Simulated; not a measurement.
# How long does PBE0 take for Ag2H2S2?

Ag2H2S2 has 6 atoms, and is taken here as neutral and with spin multiplicity 3, which need not be its ground state. A run at the PBE0-D4/def2-TZVP level (166 basis functions) finished in 6.0 s, on 4 threads of an Arm Neoverse V2. Every run below took under ten seconds.

Neighbour distances: Ag–Ag 2.75 Å, Ag–S 2.55 Å, S–H 1.36 Å. Single points, run with an electronic-structure code. Settings: def2-TZVP (166 functions); unrestricted; no search from other starts; core potential. Each run used 4 threads of an Arm Neoverse V2.
- PBE-D4 (started from an earlier run): 2.8 s; energy −1091.29678 hartree
- r²SCAN-D4 (started from an earlier run): 9.5 s; energy −1091.64955 hartree
- PBE0-D4: 6.0 s; energy −1091.30434 hartree

No ratio to PBE-D4 is drawn for r²SCAN-D4 or PBE0-D4, because of different settings or a start from an earlier run.

The PBE0-D4 run was launched with `dft run in.yaml --threads 4 --pin off --events-out ev --progress --plain --max-ram 3916MiB`.

Times are wall-clock times, each measured once on a shared host, where other jobs can slow it. The times of the program are those of a development build of December 2026. Results belong to these settings; their convergence is not shown here.
